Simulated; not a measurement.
# CH4Al2N at 2 levels of theory: results, times and hardware

CH4Al2N (SMILES [AlH2][N]1[CH][AlH]1) has 8 atoms, and is taken here as neutral and with spin multiplicity 2. A run at the r²SCAN-D4/def2-SVP level (84 basis functions) needed 5.1 s, on 2 threads of an Arm Neoverse V1. Every run below took under ten seconds.

Neighbour distances include: Al–N 1.84 to 1.92 Å, Al–C 1.98 Å, C–N 1.34 Å, Al–H 1.54 to 1.58 Å. Single points, computed with an electronic-structure code. Settings: unrestricted. Each one ran with 2 threads of an Arm Neoverse V1.
- r²SCAN-D4 (def2-SVP, 84 functions; no search from other starts): 5.1 s; energy −579.69926 hartree
- HF (STO-3G, 32 functions): 0.46 s; energy −571.39839 hartree

No cost ratio is given, since the runs differ in settings. ⟨S²⟩ of the unrestricted determinant reaches 0.98, against 0.75 for a pure spin state.

The r²SCAN-D4/def2-SVP run was launched with `dft run input.yaml --threads 2 --pin off --max-ram 4350MiB --events-out events.jsonl --progress --plain --runs-dir runs`.

Each time is the wall time of a single run on a shared host, where other jobs can slow it. The program was a development build of December 2026, and later builds may differ in speed. Unless noted, its times include a search for a lower state from other starts. The results hold for the settings shown, and need not be converged.
